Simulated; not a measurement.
# CuSi17N24 at 3 levels of theory: results, times and hardware

The system is a supercell of composition CuSi17N24. A run at the HSE06 level (42 atoms, 1×1×1 shifted k mesh) took 2.0 min, on 8 threads of an Arm Neoverse V2, building on an earlier run. Every run below took under five minutes.

Cell: 42 atoms, edges of 7.663, 7.663 and 8.778 Å, angles of 90°, 90° and 120°, 10.63 Å³ per atom. Single points with forces, computed with an electronic-structure code. Settings: a 1×1×1 shifted k mesh; spin-polarised; total moment held. Hardware for each run: 8 threads of an Arm Neoverse V2.
- PBE (plane waves to 420 eV with PAW (an earlier set); started from an earlier run): 2.1 s; gap 0.28 eV, largest force 0.004 eV/Å, net moment 1.00 μB
- r²SCAN (plane waves to 500 eV with PAW (an earlier set)): 15 s; gap 0.51 eV, largest force 0.349 eV/Å, net moment 1.00 μB
- HSE06 (plane waves to 420 eV with PAW (an earlier set); started from an earlier run; also populations, field gradients and analysis of states): 2.0 min; gap 1.18 eV, largest force 0.997 eV/Å, net moment 1.00 μB

No ratio to PBE is drawn for r²SCAN or HSE06, since the runs differ in settings. From PBE to HSE06 the gap goes from 0.28 to 1.18 eV.

The HSE06 run was launched with `dft run input.yaml --threads 8 --pin off --max-ram 18841MiB --backend cpu --events-out ev --progress --plain --runs-dir out`.

Times are wall-clock times, each measured once on a shared host, where other jobs can slow it. The program was a development build of December 2026, and later builds may differ in speed. With spin, its times can include a search for a lower state. Gaps lie between the cell's highest filled and lowest empty level on the k mesh. The 1×1×1 mesh is coarse, and a denser one would cost more. Some runs may not have reached the lowest state. The results hold for the settings shown, and need not be converged.
